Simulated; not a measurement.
# The cost of calculations on CH3BClN

CH3BClN has 7 atoms, and is taken here with a charge of +1 and with spin multiplicity 2. A run at the CCSD(T)/def2-TZVPP level (177 basis functions) took 2.7 min, on 2 threads of an Arm Neoverse V2. Every run below took under five minutes.

Neighbour distances include: B–Cl 1.85 Å, C–N 1.15 Å, B–C 1.56 Å, N–H 1.00 Å. Single points, run with an electronic-structure code. Settings: unrestricted. Each run used 2 threads of an Arm Neoverse V2.

| Method | Basis | Energy (hartree) | Correlation energy (hartree) | Wall time | Notes |
| --- | --- | --- | --- | --- | --- |
| PBE-D4 | def2-TZVPP (177 functions) | −579.07317 | – | 4.2 s |  |
| r²SCAN-D4 | def2-TZVPP (177 functions) | −579.30775 | – | 11 s |  |
| B3LYP-D4 | def2-TZVPP (177 functions) | −579.43579 | – | 7.0 s |  |
| PBE0-D4 | def2-TZVPP (177 functions) | −579.10830 | – | 6.5 s |  |
| ωB97M-V | def2-TZVPP (177 functions) | −579.33024 | – | 39 s |  |
| B2PLYP | def2-TZVPP (177 functions) | −579.17260 | – | 11 s | 8 frozen orbitals |
| MP2 | def2-QZVPP (331 functions) | −578.64210 | −0.65832 | 68 s | 8 frozen orbitals |
| CCSD(T) | def2-TZVPP (177 functions) | −578.65186 | −0.68588 | 2.7 min | 8 frozen orbitals |

No ratio to PBE-D4/def2-TZVPP is drawn for the higher levels, because of different settings or searches for a lower state.

The CCSD(T)/def2-TZVPP run was launched with `dft run in.yaml --threads 2 --pin off --events-out ev --progress --plain --max-ram 4352MiB`.

Times are wall-clock times, each measured once on a host shared with other jobs, which makes it rough. The times of the program are those of a development build of December 2026. Unless noted, its times include a search for a lower state from other starts. Results belong to these settings; their convergence is not shown here.
